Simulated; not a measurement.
# The cost of calculations on In9Ga7As7P9

The system is a periodic cell of composition In9Ga7As7P9. A run at the HSE06 level (64 atoms, 1×1×1 k mesh) took 62 s, on one NVIDIA H100 GPU and 4 threads of an AMD EPYC 7R13 (Zen 3). Every run below took under five minutes.

Cell: 64 atoms, space group P1, edges of 11.554 Å, angles of 90°, 24.10 Å³ per atom. Single point with forces, populations, fields on a grid and analysis of states, run with an electronic-structure code. Settings: plane waves to 420 eV with PAW; a 1×1×1 k mesh; no spin polarisation. HSE06 took 62 s on one NVIDIA H100 GPU and 4 threads of an AMD EPYC 7R13 (Zen 3). Result: gap 1.27 eV, largest force 0.109 eV/Å.

Starting cell: 64 atoms, space group P1, edges of 11.564 Å, angles of 90°, 24.16 Å³ per atom. Relaxation of the atoms and part of the cell, computed with an electronic-structure code. Further output: populations. Settings: plane waves to 420 eV with PAW; a 1×1×1 shifted k mesh; no spin polarisation; symmetry off. PBEsol took 14 s on one NVIDIA H100 GPU and 4 threads of an AMD EPYC 7R13 (Zen 3). Result: relaxed volume 24.10 Å³/atom, gap 1.31 eV.

The HSE06 run was launched with `dft run in.yaml --threads 4 --pin off --max-ram 42750MiB --runs-dir r --events-out ev --progress --plain --backend cuda --devices 0, --max-vram 37GiB`.

Each time is the wall time of a single run on a host shared with other jobs, which makes it rough. Other jobs may have used the GPU too. The times of the program are those of a development build of December 2026. Gaps are read on the k mesh, which can miss the band edges. The results hold for the settings shown, and need not be converged.
